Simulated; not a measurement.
# CHFGa at 14 levels of theory: results, times and hardware

CHFGa has 4 atoms, and is taken here as neutral and with spin multiplicity 2. A run at the CCSDT(Q)/cc-pVDZ level (60 basis functions) finished in 2.0 min, on 1 thread of an Arm Neoverse V1. Every run below took under five minutes.

Neighbour distances: Ga–C 2.05 Å, C–F 1.35 Å, C–H 1.10 Å. Single points, computed with an electronic-structure code. Settings: cc-pVDZ (60 functions). Hardware for each run: 1 thread of an Arm Neoverse V1.

| Method | Energy (hartree) | Correlation energy (hartree) | Dipole (D) | Wall time | Notes |
| --- | --- | --- | --- | --- | --- |
| PBE | −2062.85463 | – | – | 4.0 s | unrestricted |
| revPBE | −2063.10995 | – | – | 4.0 s | unrestricted |
| B97M-V | −2062.87880 | – | – | 12 s | unrestricted |
| r²SCAN | −2063.20934 | – | 0.91 | 8.0 s | unrestricted; also forces |
| HF | −2061.03868 | – | – | 3.9 s | unrestricted |
| B3LYP | −2063.34294 | – | – | 2.9 s | unrestricted |
| PBE0 | −2062.89380 | – | 0.94 | 4.0 s | unrestricted; also forces |
| ωB97M-V | −2063.14561 | – | 0.92 | 15 s | unrestricted; also forces |
| B2PLYP | −2062.75792 | – | – | 5.5 s | 16 frozen orbitals; unrestricted |
| RPA@PBE | −2061.56122 | −0.56517 | – | 6.5 s | 16 frozen orbitals; unrestricted |
| MRCISD+Q(9,9) | −2061.41448 | – | – | 57 s | frozen core; restricted open-shell |
| CCSD(T) | −2061.41658 | −0.37790 | – | 30 s | 16 frozen orbitals; unrestricted; also forces |
| CCSDT(Q) | −2061.41842 | −0.37974 | – | 2.0 min | 16 frozen orbitals; unrestricted |

No ratio to PBE is drawn for the higher levels, because of different settings or searches for a lower state. CCSDT(Q) lies 1.84 millihartree below CCSD(T).

Another geometry was used too. Neighbour distances: Ga–C 2.07 Å, C–F 1.35 Å, C–H 1.09 Å. The geometry need not be a minimum. Single points, computed with an electronic-structure code. Settings: unrestricted. Each one ran with 1 thread of an Arm Neoverse V1.

| Method | Basis | Energy (hartree) | Correlation energy (hartree) | Wall time | Notes |
| --- | --- | --- | --- | --- | --- |
| PBE | cc-pVDZ (60 functions) | −2062.85448 | – | 2.6 s |  |
| MP2 | def2-SVP (65 functions) | −2061.04099 | −0.33611 | 3.4 s | 16 frozen orbitals |

No ratio is drawn from the two times, since the runs differ in settings.

The CCSDT(Q)/cc-pVDZ run was launched with `dft run in.yaml --threads 1 --pin off --events-out ev --progress --plain --max-ram 2393MiB`.

Times are wall-clock times, each measured once on a host shared with other jobs, which makes it rough. The program was a development build of December 2026, and later builds may differ in speed. Unless noted, its times include a search for a lower state from other starts. The results hold for the settings shown, and need not be converged.
